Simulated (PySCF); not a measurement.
What CAM-B3LYP and PBE0 cost for MgH4O2

MgH4O2 has 7 atoms, and is taken here with a charge of +2 and with spin multiplicity 1. An NMR calculation at the PBE0/pcSseg-2 level (156 basis functions) needed 11 s in PySCF, on 1 thread of an Arm Neoverse V1. Every run below took under a minute.

Neighbour distances: Mg–O 1.95 Å, O–H 0.98 Å. TDDFT calculation with polarisability, computed with PySCF 2.14.0 (with in-house routines). Settings: def2-SVPD (99 functions); density fitting. CAM-B3LYP (6 singlets and 2 triplets) took 5.2 s on 1 thread of an Arm Neoverse V1. Result: lowest singlet excitation 7.83 eV, HOMO–LUMO gap 11.61 eV.

The geometry is the same as above. NMR calculation with field gradients, run with PySCF 2.14.0 (with in-house routines). Settings: pcSseg-2 (156 functions); density fitting. PBE0 took 11 s on 1 thread of an Arm Neoverse V1. Result: mean H shielding 25.78 ppm, HOMO–LUMO gap 9.15 eV.

Times are wall-clock times, each measured once on a shared host, where other jobs can slow it. The results hold for the settings shown, and need not be converged.
